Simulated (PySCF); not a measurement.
# Timings for C5H7F: PBE, B3LYP and more

C5H7F (SMILES FC1CC2CC12) has 13 atoms, and is taken here as neutral and with spin multiplicity 1. An NMR calculation at the B3LYP/pcSseg-1 level (137 basis functions) finished in 9.5 s in PySCF, on 1 thread of an Arm Neoverse V1. Every run below took under a minute.

Neighbour distances: C–F 1.37 Å, C–C 1.49 to 1.54 Å, C–H 1.09 to 1.10 Å. NMR calculations, computed with PySCF 2.14.0 (with in-house routines). Settings: pcSseg-1 (137 functions); density fitting.
- B97-D: 16 s on 1 thread of an Arm Neoverse V1; mean C shielding 146.3 ppm, mean H shielding 29.52 ppm, HOMO–LUMO gap 7.14 eV
- PBE: 16 s on 1 thread of an Arm Neoverse V1; mean C shielding 146.8 ppm, mean H shielding 29.31 ppm, HOMO–LUMO gap 7.04 eV
- B3LYP: 9.5 s on 1 thread of an Arm Neoverse V1; mean C shielding 146.9 ppm, mean H shielding 29.52 ppm, HOMO–LUMO gap 8.63 eV
- PBE0: 7.9 s on 1 thread of an Arm Neoverse V2; mean C shielding 153.0 ppm, mean H shielding 29.40 ppm, HOMO–LUMO gap 9.18 eV

With matching settings and hardware, B3LYP took about 0.60 times as long as PBE. A ratio under one can come from fewer iterations or a quieter host. No ratio to PBE is drawn for PBE0, since the runs differ in hardware.

Each time is the wall time of a single run on a host shared with other jobs, which makes it rough. Results belong to these settings; their convergence is not shown here.
